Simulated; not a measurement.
Timings for SiSbNH6S: r²SCAN, CCSD(T) and more

SiSbNH6S (SMILES N[SiH2][SbH][SH]) has 10 atoms, and is taken here as neutral and with spin multiplicity 1. A run at the CCSD(T)/def2-SVP level (106 basis functions) needed 45 s, on 2 threads of an AMD EPYC (Zen 3).

Neighbour distances include: Sb–S 2.48 Å, Si–Sb 2.62 Å, Si–N 1.73 Å, Sb–H 1.72 Å. Single points, run with an electronic-structure code. Settings: core potential. Hardware for each run: 2 threads of an AMD EPYC (Zen 3).

Method   Basis                       Energy (hartree)  Correlation energy (hartree)  Wall time  Notes
MP2      def2-TZVPP (249 functions)  −984.63880        −0.87390                      33 s       15 frozen orbitals
CCSD(T)  def2-SVP (106 functions)    −984.03851        −0.59738                      45 s       15 frozen orbitals

No ratio is drawn from the two times, since the runs differ in settings.

Another geometry was used too. Neighbour distances include: Sb–S 2.45 Å, Si–Sb 2.60 Å, Si–N 1.72 Å, Sb–H 1.71 Å. Single point, computed with an electronic-structure code. Settings: def2-SVP (106 functions); no search from other starts; core potential. r²SCAN-D4 took 6.0 s on 2 threads of an AMD EPYC (Zen 3). Result: energy −986.08362 hartree.

The CCSD(T)/def2-SVP run was launched with:
    dft run input.yaml --threads 2 --pin off --max-ram 4350MiB --events-out events.jsonl --progress --plain --runs-dir runs

Times are wall-clock times, each measured once on a host shared with other jobs, which makes it rough. The times of the program are those of a development build of December 2026. Unless noted, its times include a search for a lower state from other starts. The results hold for the settings shown, and need not be converged.
